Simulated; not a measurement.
# CdBiO2Br: results and run times by method

The system is a crystal of composition CdBiO2Br. A run at the HSE06 level (5 atoms, 6×6×6 k mesh) finished in 3.6 min, on 4 threads of an Arm Neoverse V2. Every run below took under five minutes.

Cell: 5 atoms, space group I4mm, edges of 6.785 Å, angles of 146.7°, 146.7° and 47.8°, 18.74 Å³ per atom. Single points with forces and stress, run with an electronic-structure code. Settings: no spin polarisation. Each one ran with 4 threads of an Arm Neoverse V2.

| Method | Basis | k mesh | Gap (eV) | Pressure (GPa) | Largest force (eV/Å) | Wall time | Notes |
| --- | --- | --- | --- | --- | --- | --- | --- |
| PBE | PAW, 420 eV | 6×6×6 | 1.36 | 4.5 | 0.510 | 2.0 s |  |
| r²SCAN | PAW, 500 eV | 10×10×10 | 1.85 | 1.3 | 0.022 | 17 s | also bands on a path |
| HSE06 | PAW, 420 eV | 6×6×6 | 2.64 | 0.8 | 0.353 | 3.6 min | also bands on a path |
| PBE0 | PAW, 420 eV | 6×6×6 | 3.33 | 0.7 | 0.356 | 3.5 min | also bands on a path |

No ratio to PBE is drawn for r²SCAN, HSE06 or PBE0, since the runs differ in settings. The gap is 1.28 eV wider with HSE06 than with PBE.

Starting cell: 5 atoms, space group I4mm, edges of 6.778 Å, angles of 146.4°, 146.4° and 48.3°, 19.03 Å³ per atom. Relaxations of cell and atoms, computed with an electronic-structure code. Settings: an 8×8×8 k mesh; no spin polarisation. Each run used 4 threads of an Arm Neoverse V2.

| Method | Basis | Relaxed volume (Å³/atom) | Gap (eV) | Wall time | Notes |
| --- | --- | --- | --- | --- | --- |
| PBE-D4 | PAW, 420 eV | 19.01 | 1.24 | 15 s |  |
| r²SCAN+rVV10 | PAW, 500 eV | 18.74 | 1.81 | 1.7 min | also fields on a grid |

No cost ratio is given, since the runs differ in settings.

The HSE06 run was launched with `dft run input.yaml --threads 4 --pin off --max-ram 5529MiB --backend cpu --events-out ev --progress --plain --runs-dir out`.

Each time is the wall time of a single run on a shared host, where other jobs can slow it. The program was a development build of December 2026, and later builds may differ in speed. Gaps are read on the k mesh, which can miss the band edges. Results belong to these settings; their convergence is not shown here.
